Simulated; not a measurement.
# The cost of calculations on HfIn31P32

The system is a supercell of composition HfIn31P32 with a charge of +1 per cell. A run at the HSE06 level (64 atoms, 1×1×1 shifted k mesh) took 28 s, on one NVIDIA GB200 GPU and 8 threads of an Arm Neoverse V2.

Cell: 64 atoms, edges of 11.756 Å, angles of 90°, 25.39 Å³ per atom. Single point with forces, populations and analysis of states, computed with an electronic-structure code. Settings: plane waves to 420 eV with PAW; a 1×1×1 shifted k mesh; no spin polarisation; symmetry off. HSE06 took 28 s on one NVIDIA GB200 GPU and 8 threads of an Arm Neoverse V2. Result: gap 2.32 eV, largest force 0.182 eV/Å.

Starting cell: 64 atoms, edges of 11.756 Å, angles of 90°, 25.39 Å³ per atom. Its atoms' positions may differ from those above. Relaxation of the atoms, computed with an electronic-structure code. Further output: populations. Settings: plane waves to 420 eV with PAW; a 1×1×1 shifted k mesh; no spin polarisation; symmetry off. PBEsol took 4.4 s on one NVIDIA GB200 GPU and 8 threads of an Arm Neoverse V2. Result: gap 1.51 eV.

The HSE06 run was launched with `dft run in.yaml --threads 8 --pin off --max-ram 118750MiB --runs-dir r --events-out ev --progress --plain --backend cuda --devices 0, --max-vram 170GiB`.

Times are wall-clock times, each measured once on a shared host, where other jobs can slow it. Other jobs may have used the GPU too. The program was a development build of December 2026, and later builds may differ in speed. Gaps lie between the cell's highest filled and lowest empty level on the k mesh. The results hold for the settings shown, and need not be converged.
